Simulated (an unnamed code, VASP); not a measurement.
# Timings for Mo16ZnS36: PBE, PBE0 and more

The system is a supercell of composition Mo16ZnS36 with a charge of −4 per cell. A run at the PBE0 level (53 atoms, 1×1×1 k mesh) needed 12 min in VASP, on one NVIDIA H100 GPU and 4 MPI ranks on an AMD EPYC 7R13 (Zen 3).

Cell: 53 atoms, edges of 9.367, 9.367 and 12.083 Å, angles of 90°, 90° and 120°, 17.32 Å³ per atom. Single points with forces and stress, run with VASP 6.6.1. Settings: plane waves to 400 eV with PAW (Mo_sv, S, Zn); a 1×1×1 k mesh; no spin polarisation.

| Method | Largest force (eV/Å) | Wall time | Hardware | Notes |
| --- | --- | --- | --- | --- |
| PBE | 0.045 | 5.7 min | 1 MPI rank, AMD EPYC (Zen 5) | also fields on a grid |
| PBE0 | 0.589 | 12 min | 1 × NVIDIA H100 + 4 MPI ranks, AMD EPYC 7R13 (Zen 3) | PRECFOCK = Fast |

No ratio is drawn from the two times, since the runs differ in hardware and settings. The time of PBE0 includes a first step with PBE, which took 3.1 min. A busy host probably lengthened the run of PBE0.

Cell: 53 atoms, edges of 9.367, 9.367 and 12.083 Å, angles of 90°, 90° and 120°, 17.32 Å³ per atom. Its atoms' positions may differ from those above. Single points with forces, computed with the unnamed code. Settings: no spin polarisation. Hardware for each run: one NVIDIA H100 GPU and 2 threads of an AMD EPYC 7R13 (Zen 3).

| Method | Basis | k mesh | Gap (eV) | Largest force (eV/Å) |
| --- | --- | --- | --- | --- |
| PBE | PAW (an earlier set), 420 eV | 2×2×2 shifted | 0.15 | 0.581 |
| r²SCAN | PAW (an earlier set), 500 eV | 1×1×1 shifted | 0.50 | 0.271 |

Each step of the PBE0 run was launched with `mpirun -np 4 vasp_gam > vasp.out`.

Times are wall-clock times, each measured once on a shared host, where other jobs can slow it. Other jobs may have used the GPU too. The unnamed code was a development build of December 2026. Gaps lie between the cell's highest filled and lowest empty level on the k mesh. The 1×1×1 mesh is coarse, and a denser one would cost more. Results belong to these settings; their convergence is not shown here.
